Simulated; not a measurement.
C2H6BiCl at 11 levels of theory: results, times and hardware

C2H6BiCl (SMILES [CH3][Bi]([CH3])[Cl]) has 10 atoms, and is taken here as neutral and with spin multiplicity 1. A run at the CCSD(T)/def2-TZVPP level (238 basis functions) took 3.7 min, on 4 threads of an Arm Neoverse V1. Every run below took under five minutes.

Neighbour distances: Bi–Cl 2.46 Å, C–Bi 2.24 Å, C–H 1.09 Å. Single points, run with an electronic-structure code. Settings: core potential. Each run used 4 threads of an Arm Neoverse V1.

Method     Basis                       Energy (hartree)  Correlation energy (hartree)  HOMO–LUMO gap (eV)  Dipole (D)  Wall time  Notes
LDA        def2-TZVPP (238 functions)  −752.20719        –                             3.96                –           1.5 s
BLYP-D4    def2-TZVPP (238 functions)  −754.68165        –                             3.97                –           2.3 s
B97M-V     def2-TZVPP (238 functions)  −754.62529        –                             4.44                –           11 s
r²SCAN-D4  def2-TZVPP (238 functions)  −754.76711        –                             4.51                3.51        6.0 s      also forces
BHLYP-D4   def2-TZVPP (238 functions)  −754.58152        –                             7.56                –           3.8 s
HSE06-D4   def2-TZVPP (238 functions)  −754.48664        –                             5.11                –           3.9 s
PBE0-D4    def2-TZVPP (238 functions)  −754.50088        –                             5.86                –           3.4 s
B2PLYP     def2-TZVPP (238 functions)  −754.30682        –                             –                   –           6.5 s      11 frozen orbitals
MP2        def2-QZVPP (446 functions)  −753.53795        −1.15826                      –                   –           22 s       11 frozen orbitals
RPA@PBE    def2-TZVPP (238 functions)  −753.80203        −1.49257                      –                   –           7.0 s      11 frozen orbitals
CCSD(T)    def2-TZVPP (238 functions)  −753.40144        −1.04086                      –                   –           3.7 min    11 frozen orbitals

On like hardware and at like settings, B2PLYP/def2-TZVPP took about 4.5 times as long as LDA/def2-TZVPP, RPA@PBE/def2-TZVPP about 4.8 times and CCSD(T)/def2-TZVPP about 150 times. No ratio to LDA/def2-TZVPP is drawn for r²SCAN-D4/def2-TZVPP or MP2/def2-QZVPP, since the runs differ in settings.

The CCSD(T)/def2-TZVPP run was launched with:
    dft run in.yaml --threads 4 --pin off --events-out ev --progress --plain --max-ram 10444MiB

Times are wall-clock times, each measured once on a host shared with other jobs, which makes it rough. The times of the program are those of a development build of December 2026. Unless noted, its times include a search for a lower state from other starts. The results hold for the settings shown, and need not be converged.
